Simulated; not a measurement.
# The cost of calculations on CAlN

CAlN has 3 atoms, and is taken here with a charge of +1 and with spin multiplicity 2. A run at the CCSDT(Q)/cc-pVTZ level (94 basis functions) needed 16 s, on one NVIDIA H100 GPU and 2 threads of an AMD EPYC 7R13 (Zen 3). Every run below took under a minute.

Neighbour distances: Al–N 1.86 Å, C–N 1.18 Å. Single points, computed with an electronic-structure code. Settings: unrestricted.

| Method | Basis | Energy (hartree) | Correlation energy (hartree) | Wall time | Hardware | Notes |
| --- | --- | --- | --- | --- | --- | --- |
| PBE | cc-pVTZ (94 functions) | −334.71096 | – | 2.1 s | 1 × NVIDIA H100 + 2 threads, AMD EPYC 7R13 (Zen 3) |  |
| r²SCAN | cc-pVTZ (94 functions) | −334.87375 | – | 3.0 s | 1 × NVIDIA H100 + 2 threads, AMD EPYC 7R13 (Zen 3) |  |
| HF | cc-pVTZ (94 functions) | −333.96516 | – | 1.0 s | 1 thread, AMD EPYC 7R13 (Zen 3) |  |
| B3LYP | cc-pVTZ (94 functions) | −334.97586 | – | 1.9 s | 1 × NVIDIA H100 + 2 threads, AMD EPYC 7R13 (Zen 3) |  |
| PBE0 | cc-pVTZ (94 functions) | −334.72452 | – | 2.2 s | 1 × NVIDIA H100 + 2 threads, AMD EPYC 7R13 (Zen 3) |  |
| ωB97M-V | cc-pVTZ (94 functions) | −334.91836 | – | 3.6 s | 1 × NVIDIA H100 + 2 threads, AMD EPYC 7R13 (Zen 3) |  |
| B2PLYP | cc-pVTZ (94 functions) | −334.77156 | – | 4.1 s | 1 × NVIDIA H100 + 2 threads, AMD EPYC 7R13 (Zen 3) | 7 frozen orbitals |
| RPA@PBE | cc-pVTZ (94 functions) | −334.50531 | −0.59609 | 4.0 s | 1 × NVIDIA H100 + 2 threads, AMD EPYC 7R13 (Zen 3) | 7 frozen orbitals |
| CCSD(T) | cc-pVTZ (94 functions) | −334.33112 | −0.36595 | 6.0 s | 1 × NVIDIA H100 + 2 threads, AMD EPYC 7R13 (Zen 3) | 7 frozen orbitals |
| CCSD(T) | def2-QZVPP (184 functions) | −334.36099 | −0.38570 | 15 s | 1 × NVIDIA H100 + 2 threads, AMD EPYC 7R13 (Zen 3) | 7 frozen orbitals |
| CCSDT(Q) | cc-pVTZ (94 functions) | −334.33373 | −0.36856 | 16 s | 1 × NVIDIA H100 + 2 threads, AMD EPYC 7R13 (Zen 3) | 7 frozen orbitals |

No ratio to PBE/cc-pVTZ is drawn for the higher levels, because of different settings or searches for a lower state. CCSDT(Q)/cc-pVTZ lies 2.61 millihartree below CCSD(T)/cc-pVTZ. The T1 diagnostic reaches 0.046, so coupled cluster is less dependable here than usual. A busy host probably lengthened several of these runs.

The CCSDT(Q)/cc-pVTZ run was launched with `dft run in.yaml --threads 2 --pin off --events-out ev --progress --plain --max-ram 16896MiB --backend cuda --devices 0, --max-vram 18GiB`.

Each time is the wall time of a single run on a host shared with other jobs, which makes it rough. Other jobs may have used the GPU too. The times of the program are those of a development build of December 2026. Unless noted, its times include a search for a lower state from other starts. The results hold for the settings shown, and need not be converged.
